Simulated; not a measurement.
# C5H6ClNS: results and run times by method

C5H6ClNS (SMILES CC(C#N)C(=S)CCl) has 14 atoms, and is taken here as neutral and with spin multiplicity 1. A run at the CCSD(T)/def2-SVP level (150 basis functions) took 73 s, on 2 threads of an Arm Neoverse V2. Every run below took under five minutes.

Neighbour distances include: C–Cl 1.81 Å, C–S 1.63 Å, C–N 1.17 Å, C–C 1.47 to 1.54 Å. Single points, computed with an electronic-structure code. Each run used 2 threads of an Arm Neoverse V2.

| Method | Basis | Energy (hartree) | Correlation energy (hartree) | Wall time | Notes |
| --- | --- | --- | --- | --- | --- |
| MP2 | def2-TZVPP (354 functions) | −1105.75923 | −1.37213 | 25 s | 16 frozen orbitals |
| CCSD(T) | def2-SVP (150 functions) | −1105.02095 | −1.20613 | 73 s | 16 frozen orbitals |

No cost ratio is given, since the runs differ in settings.

Another geometry was used too. Neighbour distances include: C–Cl 1.80 Å, C–S 1.62 Å, C–N 1.14 Å, C–C 1.45 to 1.53 Å. Single point, computed with an electronic-structure code. Settings: def2-SVP (150 functions); no search from other starts. r²SCAN-D4 took 4.5 s on 2 threads of an Arm Neoverse V2. Result: energy −1106.59159 hartree, HOMO–LUMO gap 2.32 eV.

The CCSD(T)/def2-SVP run was launched with `dft run input.yaml --threads 2 --pin off --max-ram 5220MiB --events-out events.jsonl --progress --plain --runs-dir runs`.

Each time is the wall time of a single run on a shared host, where other jobs can slow it. The times of the program are those of a development build of December 2026. Unless noted, its times include a search for a lower state from other starts. The results hold for the settings shown, and need not be converged.
